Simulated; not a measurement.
# What PBE and r²SCAN cost for Li4TeO5

The system is a periodic cell of composition Li4TeO5. A run at the r²SCAN level (20 atoms, 5×5×4 k mesh) needed 1.8 min, on 1 thread of an Intel Xeon Platinum 8259CL (Cascade Lake). Every run below took under five minutes.

Cell: 20 atoms, space group P-1, edges of 5.085, 5.142 and 7.725 Å, angles of 107.7°, 102° and 101.7°, 9.02 Å³ per atom. Single points with forces and stress, run with an electronic-structure code. Settings: no spin polarisation.

| Method | Basis | k mesh | Gap (eV) | Pressure (GPa) | Largest force (eV/Å) | Wall time | Hardware | Notes |
| --- | --- | --- | --- | --- | --- | --- | --- | --- |
| PBE | PAW, 420 eV | 4×4×4 | 3.21 | 7.1 | 0.557 | 27 s | 1 thread, Arm Neoverse V1 |  |
| r²SCAN | PAW, 500 eV | 5×5×4 | 3.84 | 1.0 | 0.054 | 1.8 min | 1 thread, Intel Xeon Platinum 8259CL (Cascade Lake) | also populations and field gradients |

No cost ratio is given, since the runs differ in hardware and settings.

The r²SCAN run was launched with `dft run input.yaml --threads 1 --pin off --max-ram 2560MiB --backend cpu --events-out ev --progress --plain --runs-dir out`.

Each time is the wall time of a single run on a shared host, where other jobs can slow it. The times of the program are those of a development build of December 2026. Gaps are read on the k mesh, which can miss the band edges. Results belong to these settings; their convergence is not shown here.
